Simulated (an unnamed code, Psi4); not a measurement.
# C7H12: results and run times by method

C7H12 (SMILES CC1=CCCCC1) has 19 atoms, and is taken here as neutral and with spin multiplicity 1. A run at the CCSD(T)/def2-TZVPP level (385 basis functions) finished in 18 s in the unnamed code, on one NVIDIA H100 GPU and 2 threads of an AMD EPYC 7R13 (Zen 3).

Neighbour distances: C–C 1.33 to 1.54 Å, C–H 1.09 to 1.10 Å. Single points, run with the unnamed code. Each run used one NVIDIA H100 GPU and 2 threads of an AMD EPYC 7R13 (Zen 3).

| Method | Basis | Energy (hartree) | Correlation energy (hartree) | HOMO–LUMO gap (eV) | Dipole (D) | Wall time | Notes |
| --- | --- | --- | --- | --- | --- | --- | --- |
| LDA | def2-TZVPP (385 functions) | −271.47119 | – | 5.12 | – | 3.4 s |  |
| BLYP-D4 | def2-TZVPP (385 functions) | −273.93078 | – | 5.16 | – | 3.6 s |  |
| B97M-V | def2-TZVPP (385 functions) | −274.06920 | – | 5.66 | – | 5.5 s |  |
| r²SCAN-D4 | def2-TZVPP (385 functions) | −273.88743 | – | 5.59 | 0.32 | 4.7 s | also forces |
| BHLYP-D4 | def2-TZVPP (385 functions) | −273.89723 | – | 9.22 | – | 4.1 s |  |
| HSE06-D4 | def2-TZVPP (385 functions) | −273.71409 | – | 6.49 | – | 4.1 s |  |
| PBE0-D4 | def2-TZVPP (385 functions) | −273.73239 | – | 7.27 | – | 3.8 s |  |
| B2PLYP | def2-TZVPP (385 functions) | −273.79232 | – | – | – | 6.0 s | 7 frozen orbitals |
| MP2 | def2-QZVPP (759 functions) | −273.41647 | −1.25764 | – | – | 6.5 s | 7 frozen orbitals |
| RPA@PBE | def2-TZVPP (385 functions) | −274.04674 | −1.96392 | – | – | 5.5 s | 7 frozen orbitals |
| CCSD(T) | def2-TZVPP (385 functions) | −273.44667 | −1.30009 | – | – | 18 s | 7 frozen orbitals |

No ratio to LDA/def2-TZVPP is drawn for the higher levels, because of different settings or a GPU on a shared host.

Another geometry was used too. Neighbour distances: C–C 1.33 to 1.52 Å, C–H 1.09 to 1.10 Å. Single points, run with Psi4 1.11. Settings: def2-TZVP (289 functions); density fitting. Each one ran with 1 thread of an Intel Xeon Platinum 8259CL (Cascade Lake).

| Method | Energy (hartree) | Correlation energy (hartree) | HOMO–LUMO gap (eV) | Dipole (D) | Notes |
| --- | --- | --- | --- | --- | --- |
| PBE | −273.67330 | – | 5.22 | 0.28 | also forces |
| r²SCAN | −273.88733 | – | 5.66 | 0.30 | also forces |
| HF | −272.15283 | – | 12.57 | 0.27 | also forces |
| ωB97X | −273.99078 | – | 11.72 | 0.28 | also forces |
| DSD-PBEP86 | −273.52299 | – | – | – | 7 frozen orbitals; density fitting for correlation |
| MP2 | −273.30203 | −1.14919 | – | – | 7 frozen orbitals; density fitting for correlation |

The CCSD(T)/def2-TZVPP run was launched with `dft run in.yaml --threads 2 --pin off --events-out ev --progress --plain --max-ram 31744MiB --backend cuda --devices 0, --max-vram 18GiB`.

Each time is the wall time of a single run on a shared host, where other jobs can slow it. Other jobs may have used the GPU too. The unnamed code was a development build of December 2026, and later builds may differ in speed. Unless noted, its times include a search for a lower state from other starts. The results hold for the settings shown, and need not be converged.
